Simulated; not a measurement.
# How long does CCSD(T) take for CH5OSSi?

CH5OSSi (SMILES C[Si](O)=[SH+]) has 9 atoms, and is taken here with a charge of +1 and with spin multiplicity 1. A run at the CCSD(T)/def2-SVP level (89 basis functions) finished in 9.6 s, on 1 thread of an Arm Neoverse N1.

Neighbour distances include: Si–S 2.07 Å, Si–O 1.62 Å, Si–C 1.84 Å, S–H 1.37 Å. Single points, computed with an electronic-structure code. Hardware for each run: 1 thread of an Arm Neoverse N1.
- PBE0 (def2-TZVPD, 211 functions; also forces): 20 s; energy −803.51360 hartree, HOMO–LUMO gap 6.70 eV
- MP2 (def2-TZVPP, 216 functions; 12 frozen orbitals): 11 s; energy −802.70146 hartree, correlation energy −0.68980 hartree
- CCSD(T) (def2-SVP, 89 functions; 12 frozen orbitals): 9.6 s; energy −802.22330 hartree, correlation energy −0.60299 hartree

No ratio to PBE0/def2-TZVPD is drawn for MP2/def2-TZVPP or CCSD(T)/def2-SVP, since the runs differ in settings.

Another geometry was used too. Neighbour distances include: Si–S 2.09 Å, Si–O 1.58 Å, Si–C 1.87 Å, S–H 1.34 Å. Single point, computed with an electronic-structure code. Settings: def2-SVP (89 functions); no search from other starts. r²SCAN-D4 took 3.9 s on 1 thread of an Arm Neoverse N1. Result: energy −803.40312 hartree.

The CCSD(T)/def2-SVP run was launched with `dft run input.yaml --threads 1 --pin off --max-ram 2610MiB --events-out events.jsonl --progress --plain --runs-dir runs`.

Times are wall-clock times, each measured once on a host shared with other jobs, which makes it rough. The times of the program are those of a development build of December 2026. Unless noted, its times include a search for a lower state from other starts. The results hold for the settings shown, and need not be converged.
